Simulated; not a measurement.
How long does r²SCAN take for CF2S?

CF2S (SMILES FF.[C-]#[S+]) has 4 atoms, and is taken here as neutral and with spin multiplicity 1. A run at the r²SCAN-D4/def2-SVP level (60 basis functions) took 1.0 s, on 1 thread of an Intel Xeon Platinum 8375C (Ice Lake). Every run below took under ten seconds.

Neighbour distances: C–S 1.52 Å, F–F 1.40 Å. No bond of normal length joins CS and F2, which come within 3.47 Å. Single points, run with an electronic-structure code. Each run used 1 thread of an Intel Xeon Platinum 8375C (Ice Lake).

Method     Basis                    Energy (hartree)  Wall time  Notes
r²SCAN-D4  def2-SVP (60 functions)  −635.26631        1.0 s      no search from other starts
HF         STO-3G (24 functions)    −626.44128        0.18 s

No ratio is drawn from the two times, since the runs differ in settings.

The r²SCAN-D4/def2-SVP run was launched with:
    dft run input.yaml --threads 1 --pin off --max-ram 2610MiB --events-out events.jsonl --progress --plain --runs-dir runs

Each time is the wall time of a single run on a shared host, where other jobs can slow it. The times of the program are those of a development build of December 2026. Unless noted, its times include a search for a lower state from other starts. The results hold for the settings shown, and need not be converged.
